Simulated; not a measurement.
# How long does r²SCAN take for C4H8NO?

C4H8NO (SMILES C#[N+]C(C)OC) has 14 atoms, and is taken here with a charge of +1 and with spin multiplicity 1. A run at the r²SCAN-D4/def2-SVP level (124 basis functions) finished in 2.0 s, on 2 threads of an Arm Neoverse V2.

Neighbour distances: C–O 1.36 to 1.42 Å, C–N 1.14 to 1.44 Å, C–C 1.53 Å, C–H 1.06 to 1.10 Å. Single points, computed with an electronic-structure code. Each run used 2 threads of an Arm Neoverse V2.

| Method | Basis | Energy (hartree) | Wall time | Notes |
| --- | --- | --- | --- | --- |
| r²SCAN-D4 | def2-SVP (124 functions) | −286.50193 | 2.0 s | no search from other starts |
| HF | STO-3G (38 functions) | −281.60944 | 0.16 s |  |

No ratio is drawn from the two times, since the runs differ in settings.

The r²SCAN-D4/def2-SVP run was launched with `dft run input.yaml --threads 2 --pin off --max-ram 4350MiB --events-out events.jsonl --progress --plain --runs-dir runs`.

Each time is the wall time of a single run on a shared host, where other jobs can slow it. The program was a development build of December 2026, and later builds may differ in speed. Unless noted, its times include a search for a lower state from other starts. Results belong to these settings; their convergence is not shown here.
